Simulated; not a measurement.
# Timings for As2H2: PBE, CCSDTQ and more

As2H2 has 4 atoms, and is taken here as neutral and with spin multiplicity 1. A run at the CCSDTQ/cc-pVDZ level (64 basis functions) took 14 s, on one NVIDIA H100 GPU and 2 threads of an AMD EPYC 7R13 (Zen 3).

Neighbour distances: As–As 2.15 Å, As–H 1.51 Å. Single points, run with an electronic-structure code.

| Method | Basis | Energy (hartree) | Correlation energy (hartree) | Wall time | Hardware | Notes |
| --- | --- | --- | --- | --- | --- | --- |
| PBE | cc-pVTZ (114 functions) | −4472.30555 | – | 11 s | 1 thread, AMD EPYC 7R13 (Zen 3) | unrestricted |
| r²SCAN | cc-pVTZ (114 functions) | −4472.95748 | – | 34 s | 1 thread, AMD EPYC 7R13 (Zen 3) | unrestricted |
| HF | cc-pVTZ (114 functions) | −4469.59237 | – | 23 s | 1 thread, AMD EPYC 7R13 (Zen 3) | unrestricted |
| B3LYP | cc-pVTZ (114 functions) | −4473.06503 | – | 11 s | 1 thread, AMD EPYC 7R13 (Zen 3) | unrestricted |
| PBE0 | cc-pVTZ (114 functions) | −4472.43221 | – | 13 s | 1 thread, AMD EPYC 7R13 (Zen 3) | unrestricted |
| ωB97M-V | cc-pVTZ (114 functions) | −4472.71796 | – | 45 s | 1 thread, AMD EPYC 7R13 (Zen 3) | unrestricted |
| B2PLYP | cc-pVTZ (114 functions) | −4472.15052 | – | 46 s | 1 thread, AMD EPYC 7R13 (Zen 3) | 28 frozen orbitals; unrestricted |
| RPA@PBE | cc-pVTZ (114 functions) | −4470.03627 | −0.49041 | 17 s | 1 thread, AMD EPYC 7R13 (Zen 3) | 28 frozen orbitals; unrestricted |
| CCSD(T) | cc-pVTZ (114 functions) | −4469.90303 | −0.31066 | 15 s | 1 × NVIDIA H100 + 2 threads, AMD EPYC 7R13 (Zen 3) | 28 frozen orbitals; unrestricted |
| CCSDT(Q) | cc-pVTZ (114 functions) | −4469.90565 | −0.31626 | 5.5 s | 1 × NVIDIA H100 + 2 threads, AMD EPYC 7R13 (Zen 3) | 28 frozen orbitals |
| CCSDTQ | cc-pVDZ (64 functions) | −4469.69579 | −0.25563 | 14 s | 1 × NVIDIA H100 + 2 threads, AMD EPYC 7R13 (Zen 3) | 28 frozen orbitals |

No ratio to PBE/cc-pVTZ is drawn for the higher levels, because of different hardware or settings or searches for a lower state. ⟨S²⟩ of the unrestricted determinant reaches 0.49, against 0.00 for a pure spin state. The T1 diagnostic reaches 0.098, so coupled cluster is less dependable here than usual.

The CCSDTQ/cc-pVDZ run was launched with `dft run in.yaml --threads 2 --pin off --events-out ev --progress --plain --max-ram 15360MiB --backend cuda --devices 0, --max-vram 18GiB`.

Times are wall-clock times, each measured once on a shared host, where other jobs can slow it. Other jobs may have used the GPU too. The times of the program are those of a development build of December 2026. Unless noted, its times include a search for a lower state from other starts. Results belong to these settings; their convergence is not shown here.
